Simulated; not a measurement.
# How long does r²SCAN take for Mo3S4?

The system is a crystal of composition Mo3S4. A relaxation of cell and atoms at the r²SCAN level (14 atoms, 4×4×4 k mesh) finished in 26 s, on 4 threads of an AMD EPYC 9R45 (Zen 5). Every run below took under a minute.

Starting cell: 14 atoms, space group R-3, edges of 6.432 Å, angles of 91.3°, 18.99 Å³ per atom. Relaxations of cell and atoms, run with an electronic-structure code. Settings: a 4×4×4 k mesh; no spin polarisation. Each one ran with 4 threads of an AMD EPYC 9R45 (Zen 5).

| Method | Basis | Relaxed volume (Å³/atom) | Gap (eV) | Wall time |
| --- | --- | --- | --- | --- |
| LDA | PAW (an earlier set), 420 eV | 18.26 | none | 16 s |
| PBE | PAW (an earlier set), 420 eV | 19.58 | none | 18 s |
| r²SCAN | PAW (an earlier set), 500 eV | 19.37 | none | 26 s |

No ratio to PBE is drawn for r²SCAN, since the runs differ in settings.

The r²SCAN run was launched with `dft run input.yaml --threads 4 --pin off --max-ram 10240MiB --backend cpu --events-out ev --progress --plain --runs-dir out`.

Each time is the wall time of a single run on a shared host, where other jobs can slow it. The times of the program are those of a development build of December 2026. Results belong to these settings; their convergence is not shown here.
